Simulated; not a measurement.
# Mg3Se3 at 3 levels of theory: results, times and hardware

Mg3Se3 has 6 atoms, and is taken here with a charge of −1 and with spin multiplicity 2. A run at the PBE0-D4/def2-TZVPD level (276 basis functions) finished in 18 s, on 4 threads of an Arm Neoverse V2. Every run below took under a minute.

Neighbour distances: Mg–Se 2.43 Å, Mg–Mg 3.28 Å. Single points, computed with an electronic-structure code. Settings: def2-TZVPD (276 functions); unrestricted; no search from other starts. Each one ran with 4 threads of an Arm Neoverse V2.

| Method | Energy (hartree) | Wall time | Notes |
| --- | --- | --- | --- |
| PBE-D4 | −7803.81040 | 9.0 s | started from an earlier run |
| r²SCAN-D4 | −7805.15267 | 24 s | started from an earlier run |
| PBE0-D4 | −7804.09472 | 18 s |  |

No ratio to PBE-D4 is drawn for r²SCAN-D4 or PBE0-D4, because of different settings or a start from an earlier run. The highest filled level lies above zero in at least one run, where the extra charge is then held only by the finite basis.

The PBE0-D4 run was launched with `dft run in.yaml --threads 4 --pin off --events-out ev --progress --plain --max-ram 4787MiB`.

Each time is the wall time of a single run on a shared host, where other jobs can slow it. The times of the program are those of a development build of December 2026. The results hold for the settings shown, and need not be converged.
